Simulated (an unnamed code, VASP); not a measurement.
CsAuS: results and run times by method

The system is a crystal of composition CsAuS. A run at the PBE0 level (6 atoms, 2×2×2 k mesh) took 6.2 min in VASP, with 1 MPI rank on an Intel Xeon 6975P-C (Granite Rapids).

Starting cell: 6 atoms, space group Cmcm, edges of 5.543, 5.543 and 6.782 Å, angles of 90°, 90° and 100.8°, 34.12 Å³ per atom. Relaxation of cell and atoms, run with the unnamed code. Settings: plane waves to 420 eV with PAW; a 6×6×4 k mesh; no spin polarisation; PBE. Result: relaxed volume 36.38 Å³/atom, gap 1.89 eV.

Another cell: 6 atoms, space group Cmcm, edges of 5.588, 5.588 and 6.839 Å, angles of 90°, 90° and 100.6°, 34.99 Å³ per atom. Single point with forces and stress, computed with VASP 6.6.1. Settings: plane waves to 400 eV with PAW (Au, Cs_sv, S); a 2×2×2 k mesh; no spin polarisation. PBE0 took 6.2 min with 1 MPI rank on an Intel Xeon 6975P-C (Granite Rapids). Result: gap 3.80 eV, pressure −2.1 GPa, largest force 1.222 eV/Å.

The forces show that the atoms are well away from equilibrium. The time of PBE0 includes a first step with PBE, which took 15 s. A busy host probably lengthened the run of PBE0.

Each step of the PBE0 run was launched with:
    mpirun -np 1 vasp_std > vasp.out

Each time is the wall time of a single run on a shared host, where other jobs can slow it. Gaps are read on the k mesh, which can miss the band edges. The results hold for the settings shown, and need not be converged.
